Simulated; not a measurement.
How long does CCSD(T) take for C2H6FNbO?

C2H6FNbO (SMILES [CH3][Nb]([CH3])(=[O])[F]) has 11 atoms, and is taken here as neutral and with spin multiplicity 1. A run at the CCSD(T)/def2-TZVPP level (264 basis functions) needed 3.2 min, on 4 threads of an Intel Xeon Platinum 8581C (Emerald Rapids). Every run below took under five minutes.

Neighbour distances: Nb–F 1.87 Å, Nb–O 1.69 Å, Nb–C 2.14 Å, C–H 1.09 to 1.10 Å. Single points, run with an electronic-structure code. Settings: core potential. Each run used 4 threads of an Intel Xeon Platinum 8581C (Emerald Rapids).

Method     Basis                       Energy (hartree)  Correlation energy (hartree)  HOMO–LUMO gap (eV)  Dipole (D)  Wall time  Notes
LDA        def2-TZVPP (264 functions)  −310.08586        –                             4.05                –           1.1 s
revPBE-D4  def2-TZVPP (264 functions)  −312.12410        –                             4.20                –           1.7 s
B97M-V     def2-TZVPP (264 functions)  −312.07874        –                             4.75                –           6.0 s
r²SCAN-D4  def2-TZVPP (264 functions)  −312.03763        –                             4.63                2.71        3.5 s      also forces
BHLYP-D4   def2-TZVPP (264 functions)  −311.88056        –                             8.77                –           2.4 s
HSE06-D4   def2-TZVPP (264 functions)  −311.82303        –                             5.66                –           2.5 s
PBE0-D4    def2-TZVPP (264 functions)  −311.83663        –                             6.45                –           2.3 s
B2PLYP     def2-TZVPP (264 functions)  −311.86621        –                             –                   –           5.5 s      4 frozen orbitals
MP2        def2-QZVPP (489 functions)  −311.57658        −1.44156                      –                   –           17 s       4 frozen orbitals
RPA@PBE    def2-TZVPP (264 functions)  −312.05125        −2.01528                      –                   –           7.0 s      4 frozen orbitals
CCSD(T)    def2-TZVPP (264 functions)  −311.50437        −1.38562                      –                   –           3.2 min    4 frozen orbitals

At the same numerical settings on the same kind of machine, B2PLYP/def2-TZVPP took about 4.8 times as long as LDA/def2-TZVPP, RPA@PBE/def2-TZVPP about 6.1 times and CCSD(T)/def2-TZVPP about 170 times. No ratio to LDA/def2-TZVPP is drawn for r²SCAN-D4/def2-TZVPP or MP2/def2-QZVPP, since the runs differ in settings.

The CCSD(T)/def2-TZVPP run was launched with:
    dft run in.yaml --threads 4 --pin off --events-out ev --progress --plain --max-ram 10444MiB

Times are wall-clock times, each measured once on a shared host, where other jobs can slow it. The times of the program are those of a development build of December 2026. Unless noted, its times include a search for a lower state from other starts. Results belong to these settings; their convergence is not shown here.
